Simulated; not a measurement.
# What PBE and r²SCAN cost for TlSbSe2

The system is a crystal of composition TlSbSe2. A run at the r²SCAN level (8 atoms, 6×4×4 k mesh) needed 36 s, on 2 threads of an Arm Neoverse V2. Every run below took under a minute.

Cell: 8 atoms, space group Pmmn, edges of 4.143, 6.030 and 9.113 Å, angles of 90°, 28.46 Å³ per atom. Single points with forces, stress and bands on a path, run with an electronic-structure code. Settings: a 6×4×4 k mesh; no spin polarisation. Each one ran with 2 threads of an Arm Neoverse V2.
- PBE (plane waves to 420 eV with PAW): 16 s; no gap, pressure 1.0 GPa, largest force 0.130 eV/Å
- r²SCAN (plane waves to 500 eV with PAW): 36 s; no gap, pressure 0.0 GPa, largest force 0.004 eV/Å

No cost ratio is given, since the runs differ in settings.

The r²SCAN run was launched with `dft run input.yaml --threads 2 --pin off --max-ram 3686MiB --backend cpu --events-out ev --progress --plain --runs-dir out`.

Times are wall-clock times, each measured once on a host shared with other jobs, which makes it rough. The program was a development build of December 2026, and later builds may differ in speed. The results hold for the settings shown, and need not be converged.
